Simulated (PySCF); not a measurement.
CCeO3: results and run times by method

CCeO3 has 5 atoms, and is taken here with a charge of +2 and with spin multiplicity 1. A run at the CAM-B3LYP level (134 basis functions) finished in 18 s in PySCF, on 4 threads of an Intel Xeon at 2.5 GHz (Skylake/Cascade Lake), building on an earlier run.

Neighbour distances: Ce–O 1.68 to 2.34 Å, C–O 1.13 to 1.20 Å. Single points with forces, run with PySCF 2.14.0. Settings: Ce def2-SVP with ECP28, O def2-SVP, C def2-SVP (134 functions); density fitting; started from an earlier run. Each one ran with 4 threads of an Intel Xeon at 2.5 GHz (Skylake/Cascade Lake).

Method     Energy (hartree)  HOMO–LUMO gap (eV)  Wall time
TPSS       −737.91192        2.03                24 s
CAM-B3LYP  −737.91198        7.97                18 s

No ratio is drawn from the two times, because of a start from an earlier run.

The CAM-B3LYP run was launched with:
    OMP_NUM_THREADS=4 python run.py

Times are wall-clock times, each measured once on a shared host, where other jobs can slow it. Results belong to these settings; their convergence is not shown here.
